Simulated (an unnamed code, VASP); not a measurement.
# Cd6In6P6Se6 at 3 levels of theory: results, times and hardware

The system is an interface cell of composition Cd6In6P6Se6. A run at the HSE06 level (24 atoms, 4×4×1 k mesh) needed 8.3 min in the unnamed code, on 6 threads of an Intel Xeon Platinum 8375C (Ice Lake).

Cell: 24 atoms, edges of 4.303, 7.018 and 21.759 Å, angles of 90°. Single points, computed with the unnamed code. Settings: no spin polarisation. Each one ran with 6 threads of an Intel Xeon Platinum 8375C (Ice Lake).

| Method | Basis | k mesh | Gap (eV) | Largest force (eV/Å) | Wall time | Notes |
| --- | --- | --- | --- | --- | --- | --- |
| r²SCAN | PAW (an earlier set), 500 eV | 6×4×2 | 0.89 | 0.072 | 2.1 min | also forces and fields on a grid |
| HSE06 | PAW (an earlier set), 420 eV | 4×4×1 | 1.26 | – | 8.3 min |  |

No cost ratio is given, since the runs differ in settings.

The cell is the same as above. Single point with forces, stress and fields on a grid, run with VASP 6.6.1. Settings: plane waves to 400 eV with PAW (Cd, In_d, P, Se); a 6×4×2 k mesh; no spin polarisation; PBEsol. Result: gap 0.34 eV, largest force 0.028 eV/Å.

The HSE06 run was launched with `dft run input.yaml --threads 6 --pin off --max-ram 17408MiB --backend cpu --events-out ev --progress --plain --runs-dir out`.

Each time is the wall time of a single run on a shared host, where other jobs can slow it. The times of the unnamed code are those of a development build of December 2026. Gaps lie between the cell's highest filled and lowest empty level on the k mesh. The results hold for the settings shown, and need not be converged.
